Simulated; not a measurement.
# What LDA and CCSD(T) cost for C2H4FGaSi

C2H4FGaSi (SMILES FC1=C[SiH]1[GaH2]) has 9 atoms, and is taken here as neutral and with spin multiplicity 1. A run at the CCSD(T)/def2-TZVPP level (239 basis functions) finished in 3.1 min, on 4 threads of an Arm Neoverse V1. Every run below took under five minutes.

Neighbour distances include: Ga–Si 2.41 Å, Si–C 1.82 to 1.86 Å, C–F 1.32 Å, C–C 1.31 Å. Single points, run with an electronic-structure code. Each one ran with 4 threads of an Arm Neoverse V1.

| Method | Basis | Energy (hartree) | Correlation energy (hartree) | HOMO–LUMO gap (eV) | Dipole (D) | Wall time | Notes |
| --- | --- | --- | --- | --- | --- | --- | --- |
| LDA | def2-TZVPP (239 functions) | −2387.24944 | – | 2.81 | – | 1.4 s |  |
| revPBE-D4 | def2-TZVPP (239 functions) | −2392.56440 | – | 2.97 | – | 2.2 s |  |
| B97M-V | def2-TZVPP (239 functions) | −2392.32428 | – | 3.19 | – | 10 s |  |
| r²SCAN-D4 | def2-TZVPP (239 functions) | −2392.67139 | – | 3.30 | 1.18 | 4.9 s | also forces |
| CAM-B3LYP-D4 | def2-TZVPP (239 functions) | −2392.85394 | – | 6.88 | – | 4.2 s |  |
| HSE06-D4 | def2-TZVPP (239 functions) | −2392.21974 | – | 3.97 | – | 4.1 s |  |
| PBE0-D4 | def2-TZVPP (239 functions) | −2392.23568 | – | 4.73 | – | 3.7 s |  |
| B2PLYP | def2-TZVPP (239 functions) | −2392.18168 | – | – | – | 7.5 s | 17 frozen orbitals |
| MP2 | def2-QZVPP (450 functions) | −2390.92177 | −1.19913 | – | – | 33 s | 17 frozen orbitals |
| RPA@PBE | def2-TZVPP (239 functions) | −2391.03145 | −1.44720 | – | – | 7.0 s | 17 frozen orbitals |
| CCSD(T) | def2-TZVPP (239 functions) | −2390.63176 | −0.96610 | – | – | 3.1 min | 17 frozen orbitals |

On like hardware and at like settings, B2PLYP/def2-TZVPP took about 5.4 times as long as LDA/def2-TZVPP, RPA@PBE/def2-TZVPP about 5.0 times and CCSD(T)/def2-TZVPP about 130 times. No ratio to LDA/def2-TZVPP is drawn for r²SCAN-D4/def2-TZVPP or MP2/def2-QZVPP, since the runs differ in settings.

The CCSD(T)/def2-TZVPP run was launched with `dft run in.yaml --threads 4 --pin off --events-out ev --progress --plain --max-ram 10444MiB`.

Times are wall-clock times, each measured once on a shared host, where other jobs can slow it. The program was a development build of December 2026, and later builds may differ in speed. Unless noted, its times include a search for a lower state from other starts. The results hold for the settings shown, and need not be converged.
